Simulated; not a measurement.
# Ag5O6I: results and run times by method

The system is a periodic cell of composition Ag5O6I. A run at the PBE0 level (24 atoms, 2×2×2 k mesh) took 1.7 min, on 6 threads of an Intel Xeon Platinum 8488C (Sapphire Rapids). Every run below took under five minutes.

Starting cell: 24 atoms, space group R-3c, edges of 11.251 Å, angles of 30.6°, 13.63 Å³ per atom. Relaxations of cell and atoms, run with an electronic-structure code. Settings: no spin polarisation.

| Method | Basis | k mesh | Relaxed volume (Å³/atom) | Gap (eV) | Wall time | Hardware |
| --- | --- | --- | --- | --- | --- | --- |
| PBE | PAW, 420 eV | 3×3×3 | 14.24 | none | 28 s | 4 threads, Intel Xeon Platinum 8488C (Sapphire Rapids) |
| r²SCAN | PAW (an earlier set), 500 eV | 4×4×4 | 13.63 | 0.32 | 97 s | 6 threads, Intel Xeon Platinum 8488C (Sapphire Rapids) |

No cost ratio is given, since the runs differ in hardware and settings.

Another cell: 24 atoms, space group R-3c, edges of 11.381 Å, angles of 30°, 13.63 Å³ per atom. Single point with forces, stress, DOS, Bader charges, populations and fields on a grid, run with an electronic-structure code. Settings: plane waves to 420 eV with PAW (an earlier set); a 2×2×2 k mesh; no spin polarisation. PBE0 took 1.7 min on 6 threads of an Intel Xeon Platinum 8488C (Sapphire Rapids). Result: gap 1.83 eV, pressure 0.1 GPa, largest force 0.491 eV/Å.

The PBE0 run was launched with `dft run input.yaml --threads 6 --pin off --max-ram 14336MiB --backend cpu --events-out ev --progress --plain --runs-dir out`.

Each time is the wall time of a single run on a host shared with other jobs, which makes it rough. The times of the program are those of a development build of December 2026. Gaps are read on the k mesh, which can miss the band edges. Results belong to these settings; their convergence is not shown here.
